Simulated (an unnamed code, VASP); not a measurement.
# The cost of calculations on In4AsN3

The system is a crystal of composition In4AsN3. A run at the HSE06 level (8 atoms, 4×2×4 k mesh) needed 5.5 min in the unnamed code, on 4 threads of an Intel Xeon at 2.5 GHz (Skylake/Cascade Lake).

Cell: 8 atoms, space group Pmm2, edges of 3.704, 7.535 and 5.206 Å, angles of 90°, 18.16 Å³ per atom. Single points with forces, stress and bands on a path, computed with the unnamed code. Settings: no spin polarisation. Hardware for each run: 4 threads of an Intel Xeon at 2.5 GHz (Skylake/Cascade Lake).
- PBE (plane waves to 420 eV with PAW; 8×4×6 mesh): 40 s; no gap, pressure 3.3 GPa, largest force 0.142 eV/Å
- r²SCAN (plane waves to 500 eV with PAW; 8×4×6 mesh): 58 s; no gap, pressure 0.0 GPa, largest force 0.029 eV/Å
- HSE06 (plane waves to 420 eV with PAW; 4×2×4 mesh): 5.5 min; no gap, pressure −0.8 GPa, largest force 0.055 eV/Å

No ratio to PBE is drawn for r²SCAN or HSE06, since the runs differ in settings.

Starting cell: 8 atoms, space group Pmm2, edges of 3.695, 7.616 and 5.333 Å, angles of 90°, 18.76 Å³ per atom. Relaxation of cell and atoms, computed with VASP 6.6.1. Settings: plane waves to 660 eV with PAW (As, In_d, N); a 6×4×4 k mesh; no spin polarisation; r²SCAN. Result: relaxed volume 18.22 Å³/atom, no gap.

r²SCAN includes a first relaxation with PBE.

The HSE06 run was launched with `dft run input.yaml --threads 4 --pin off --max-ram 6451MiB --backend cpu --events-out ev --progress --plain --runs-dir out`.

Times are wall-clock times, each measured once on a host shared with other jobs, which makes it rough. The times of the unnamed code are those of a development build of December 2026. The results hold for the settings shown, and need not be converged.
